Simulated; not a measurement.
# C2H5BO2: results and run times by method

C2H5BO2 (SMILES O=CCBO) has 10 atoms, and is taken here as neutral and with spin multiplicity 1. A run at the r²SCAN-D4/def2-SVP level (95 basis functions) took 1.7 s, on 2 threads of an Arm Neoverse V1. Every run below took under ten seconds.

Neighbour distances include: C–O 1.21 Å, B–O 1.31 Å, C–C 1.48 Å, B–C 1.63 Å. Single points, computed with an electronic-structure code. Hardware for each run: 2 threads of an Arm Neoverse V1.

| Method | Basis | Energy (hartree) | HOMO–LUMO gap (eV) | Wall time | Notes |
| --- | --- | --- | --- | --- | --- |
| r²SCAN-D4 | def2-SVP (95 functions) | −254.22836 | 4.45 | 1.7 s | no search from other starts |
| HF | STO-3G (30 functions) | −249.80062 | – | 0.14 s |  |

No ratio is drawn from the two times, since the runs differ in settings.

The r²SCAN-D4/def2-SVP run was launched with `dft run input.yaml --threads 2 --pin off --max-ram 5220MiB --events-out events.jsonl --progress --plain --runs-dir runs`.

Times are wall-clock times, each measured once on a host shared with other jobs, which makes it rough. The program was a development build of December 2026, and later builds may differ in speed. Unless noted, its times include a search for a lower state from other starts. Results belong to these settings; their convergence is not shown here.
